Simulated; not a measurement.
# How long does CCSD(T) take for C3H9CuOS?

C3H9CuOS has 15 atoms, and is taken here with a charge of +1 and with spin multiplicity 2. A run at the CCSD(T)/def2-SVP level (150 basis functions) finished in 3.3 min, on 4 threads of an Arm Neoverse V1, building on an earlier run.

Neighbour distances include: Cu–S 2.13 Å, Cu–O 1.77 Å, C–S 1.82 Å, C–O 1.38 Å. Single points, computed with an electronic-structure code. Settings: unrestricted; no search from other starts. Each run used 4 threads of an Arm Neoverse V1.

| Method | Basis | Energy (hartree) | Correlation energy (hartree) | Wall time | Notes |
| --- | --- | --- | --- | --- | --- |
| PBE-D4 | def2-TZVP (260 functions) | −2232.86644 | – | 17 s | started from an earlier run |
| B3LYP-D4 | def2-TZVP (260 functions) | −2233.60111 | – | 33 s | started from an earlier run |
| PBE0-D4 | def2-TZVP (260 functions) | −2232.90348 | – | 39 s |  |
| CCSD(T) | def2-SVP (150 functions) | −2230.54583 | −1.11257 | 3.3 min | 18 frozen orbitals; started from an earlier run |

No ratio to PBE-D4/def2-TZVP is drawn for B3LYP-D4/def2-TZVP, PBE0-D4/def2-TZVP or CCSD(T)/def2-SVP, because of different settings or a start from an earlier run.

The CCSD(T)/def2-SVP run was launched with `dft run in.yaml --threads 4 --pin off --events-out ev --progress --plain --max-ram 8704MiB`.

Each time is the wall time of a single run on a shared host, where other jobs can slow it. The program was a development build of December 2026, and later builds may differ in speed. The results hold for the settings shown, and need not be converged.
